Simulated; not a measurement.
# Ti3H3: results and run times by method

Ti3H3 has 6 atoms, and is taken here as neutral and with spin multiplicity 2. A run at the RPA@PBE/def2-TZVP level (153 basis functions) needed 12 s, on 4 threads of an Arm Neoverse V2, building on an earlier run. Every run below took under five minutes.

Neighbour distances: Ti–Ti 2.40 to 2.69 Å, Ti–H 1.89 to 1.95 Å. Single points, computed with an electronic-structure code. Settings: unrestricted; no search from other starts. Each run used 4 threads of an Arm Neoverse V2.

| Method | Basis | Energy (hartree) | Correlation energy (hartree) | Wall time | Notes |
| --- | --- | --- | --- | --- | --- |
| PBE-D4 | def2-TZVP (153 functions) | −2549.38843 | – | 15 s | started from an earlier run |
| B97M-V | def2-TZVP (153 functions) | −2549.39587 | – | 71 s | started from an earlier run |
| r²SCAN-D4 | def2-TZVP (153 functions) | −2549.93995 | – | 35 s | started from an earlier run |
| HF | STO-3G (57 functions) | −2520.69268 | – | 1.1 s |  |
| CAM-B3LYP-D4 | def2-TZVP (153 functions) | −2550.08736 | – | 17 s | started from an earlier run |
| PBE0-D4 | def2-TZVP (153 functions) | −2549.41126 | – | 15 s | started from an earlier run |
| ωB97M-V | def2-TZVP (153 functions) | −2549.80709 | – | 1.9 min | started from an earlier run |
| MP2 | def2-TZVP (153 functions) | −2547.75418 | −0.85509 | 19 s | 15 frozen orbitals; started from an earlier run |
| RPA@PBE | def2-TZVP (153 functions) | −2548.36242 | −1.86668 | 12 s | 15 frozen orbitals; started from an earlier run |

No ratio to PBE-D4/def2-TZVP is drawn for the higher levels, because of a start from an earlier run. ⟨S²⟩ of the unrestricted determinant reaches 4.15, against 0.75 for a pure spin state.

The RPA@PBE/def2-TZVP run was launched with `dft run in.yaml --threads 4 --pin off --events-out ev --progress --plain --max-ram 3916MiB`.

Each time is the wall time of a single run on a host shared with other jobs, which makes it rough. The times of the program are those of a development build of December 2026. The results hold for the settings shown, and need not be converged.
